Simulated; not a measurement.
# What r²SCAN and CCSD(T) cost for CH8N2Si3

CH8N2Si3 (SMILES N#C[SiH2]N([SiH3])[SiH3]) has 14 atoms, and is taken here as neutral and with spin multiplicity 1. A run at the CCSD(T)/def2-SVP level (136 basis functions) took 8.7 s, on 2 threads of an Intel Xeon 6975P-C (Granite Rapids). Every run below took under ten seconds.

Neighbour distances: Si–N 1.74 to 1.77 Å, Si–C 1.87 Å, C–N 1.17 Å, Si–H 1.49 Å. Single points, computed with an electronic-structure code. Each one ran with 2 threads of an Intel Xeon 6975P-C (Granite Rapids).

| Method | Basis | Energy (hartree) | Correlation energy (hartree) | Wall time | Notes |
| --- | --- | --- | --- | --- | --- |
| MP2 | def2-TZVPP (331 functions) | −1019.31141 | −0.91818 | 8.7 s | 18 frozen orbitals |
| CCSD(T) | def2-SVP (136 functions) | −1018.73799 | −0.83614 | 8.7 s | 18 frozen orbitals |

No cost ratio is given, since the runs differ in settings.

Another geometry was used too. Neighbour distances: Si–N 1.74 to 1.75 Å, Si–C 1.87 Å, C–N 1.15 Å, Si–H 1.46 Å. Single point, run with an electronic-structure code. Settings: def2-SVP (136 functions); no search from other starts. r²SCAN-D4 took 1.5 s on 2 threads of an Intel Xeon 6975P-C (Granite Rapids). Result: energy −1020.38372 hartree, HOMO–LUMO gap 5.56 eV.

The CCSD(T)/def2-SVP run was launched with `dft run input.yaml --threads 2 --pin off --max-ram 5220MiB --events-out events.jsonl --progress --plain --runs-dir runs`.

Times are wall-clock times, each measured once on a host shared with other jobs, which makes it rough. The program was a development build of December 2026, and later builds may differ in speed. Unless noted, its times include a search for a lower state from other starts. Results belong to these settings; their convergence is not shown here.
